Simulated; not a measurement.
# C5H10BN at 11 levels of theory: results, times and hardware

C5H10BN (SMILES BN(C=C)CC=C) has 17 atoms, and is taken here as neutral and with spin multiplicity 1. A run at the CCSD(T)/def2-SVP level (148 basis functions) took 33 s, on 4 threads of an Arm Neoverse V2. Every run below took under a minute.

Neighbour distances include: C–N 1.40 to 1.46 Å, B–N 1.40 Å, C–C 1.32 to 1.50 Å, C–H 1.08 to 1.10 Å. Single points, computed with an electronic-structure code. Hardware for each run: 4 threads of an Arm Neoverse V2.

| Method | Basis | Energy (hartree) | Correlation energy (hartree) | HOMO–LUMO gap (eV) | Dipole (D) | Wall time | Notes |
| --- | --- | --- | --- | --- | --- | --- | --- |
| BLYP-D4 | def2-TZVPP (357 functions) | −276.12817 | – | 4.15 | – | 4.6 s |  |
| revPBE-D4 | def2-TZVPP (357 functions) | −276.18756 | – | 4.20 | – | 4.5 s |  |
| B97M-V | def2-TZVPP (357 functions) | −276.23747 | – | 4.60 | – | 17 s |  |
| r²SCAN-D4 | def2-TZVPP (357 functions) | −276.05916 | – | 4.61 | 1.20 | 9.5 s | also forces |
| HSE06-D4 | def2-TZVPP (357 functions) | −275.87686 | – | 5.37 | – | 7.0 s |  |
| PBE0-D4 | def2-TZVPP (357 functions) | −275.89447 | – | 6.14 | – | 6.5 s |  |
| r²SCANh-D4 | def2-TZVPP (357 functions) | −276.04805 | – | 5.34 | – | 11 s |  |
| PBE-QIDH | def2-TZVPP (357 functions) | −275.84017 | – | – | – | 16 s | 7 frozen orbitals |
| MP2 | def2-TZVPP (357 functions) | −275.50718 | −1.13055 | – | – | 11 s | 7 frozen orbitals |
| RPA@PBE | def2-TZVPP (357 functions) | −276.18742 | −1.87914 | – | – | 14 s | 7 frozen orbitals |
| CCSD(T) | def2-SVP (148 functions) | −275.11130 | −1.03771 | – | – | 33 s | 7 frozen orbitals |

With matching settings and hardware, PBE-QIDH/def2-TZVPP took about 3.4 times as long as BLYP-D4/def2-TZVPP, MP2/def2-TZVPP about 2.3 times and RPA@PBE/def2-TZVPP about 3.0 times. No ratio to BLYP-D4/def2-TZVPP is drawn for r²SCAN-D4/def2-TZVPP or CCSD(T)/def2-SVP, since the runs differ in settings.

The CCSD(T)/def2-SVP run was launched with `dft run in.yaml --threads 4 --pin off --events-out ev --progress --plain --max-ram 11315MiB`.

Times are wall-clock times, each measured once on a shared host, where other jobs can slow it. The program was a development build of December 2026, and later builds may differ in speed. Unless noted, its times include a search for a lower state from other starts. The results hold for the settings shown, and need not be converged.
